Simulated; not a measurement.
# What SVWN5 and MP2 cost for CH6AlNZn

CH6AlNZn (SMILES [CH3][Zn][NH][AlH2]) has 10 atoms, and is taken here as neutral and with spin multiplicity 3, which need not be its ground state. A run at the MP2/aug-pcseg-2 level (361 basis functions) needed 4.4 min, on 4 threads of an Arm Neoverse V2. Every run below took under five minutes.

Neighbour distances include: Zn–N 1.83 Å, Zn–C 1.93 Å, Al–N 1.77 Å, Al–H 1.59 Å. Single points with forces, run with an electronic-structure code. Settings: unrestricted. Each one ran with 4 threads of an Arm Neoverse V2.

| Method | Basis | Energy (hartree) | Correlation energy (hartree) | Dipole (D) | Wall time | Notes |
| --- | --- | --- | --- | --- | --- | --- |
| SVWN5 | def2-mTZVPP (128 functions) | −2113.39591 | – | 4.67 | 4.8 s |  |
| MP2 | aug-pcseg-2 (361 functions) | −2116.35140 | −0.89160 | – | 4.4 min | 16 frozen orbitals |

No cost ratio is given, since the runs differ in settings.

The MP2/aug-pcseg-2 run was launched with `dft run in.yaml --threads 4 --pin off --events-out ev --progress --plain --max-ram 10444MiB`.

Each time is the wall time of a single run on a shared host, where other jobs can slow it. The program was a development build of December 2026, and later builds may differ in speed. Unless noted, its times include a search for a lower state from other starts. The results hold for the settings shown, and need not be converged.
